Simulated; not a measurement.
# How long does r²SCAN take for Sn3P?

The system is a crystal of composition Sn3P. A run at the r²SCAN level (8 atoms, 12×12×2 k mesh) took 29 s, on 1 thread of an Intel Xeon 6975P-C (Granite Rapids). Every run below took under a minute.

Cell: 8 atoms, space group P-3m1, edges of 4.078, 4.078 and 15.408 Å, angles of 90°, 90° and 120°, 27.74 Å³ per atom. Single points with forces and stress, computed with an electronic-structure code. Settings: no spin polarisation. Each one ran with 1 thread of an Intel Xeon 6975P-C (Granite Rapids).
- PBE (plane waves to 420 eV with PAW; 6×6×2 mesh): 5.4 s; no gap, pressure 0.2 GPa, largest force 0.107 eV/Å
- r²SCAN (plane waves to 500 eV with PAW; 12×12×2 mesh): 29 s; no gap, pressure −1.5 GPa, largest force 0.180 eV/Å

No ratio is drawn from the two times, since the runs differ in settings.

The r²SCAN run was launched with `dft run input.yaml --threads 1 --pin off --max-ram 2560MiB --backend cpu --events-out ev --progress --plain --runs-dir out`.

Each time is the wall time of a single run on a host shared with other jobs, which makes it rough. The times of the program are those of a development build of December 2026. Results belong to these settings; their convergence is not shown here.
